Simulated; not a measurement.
# C2H9B2NS at 2 levels of theory: results, times and hardware

C2H9B2NS (SMILES BCB(N)CS) has 15 atoms, and is taken here as neutral and with spin multiplicity 1. A geometry optimisation at the BHLYP/6-31G level (76 basis functions) finished in 2.4 min, on 1 thread of an Arm Neoverse V1. Every run below took under five minutes.

Neighbour distances at the start include: C–S 1.84 Å, B–N 1.54 Å, B–C 1.56 to 1.62 Å, S–H 1.40 Å. Geometry optimisation, run with an electronic-structure code. Settings: 6-31G (76 functions). BHLYP took 2.4 min on 1 thread of an Arm Neoverse V1. Result: energy −584.09995 hartree, dipole 1.84 D.

Neighbour distances at the start include: C–S 1.84 Å, B–N 1.54 Å, B–C 1.56 to 1.62 Å, S–H 1.40 Å. Geometry optimisation, computed with an electronic-structure code. Settings: 6-31G (76 functions). LDA took 79 s on 1 thread of an Arm Neoverse V1. Result: energy −581.03651 hartree, dipole 3.17 D.

The BHLYP run was launched with `dft run input.yaml --threads 1 --pin off --max-ram 2048MiB --backend cpu --events-out ev --progress --plain --runs-dir out`.

Times are wall-clock times, each measured once on a host shared with other jobs, which makes it rough. The program was a development build of December 2026, and later builds may differ in speed. Unless noted, its times include a search for a lower state from other starts. Results belong to these settings; their convergence is not shown here.
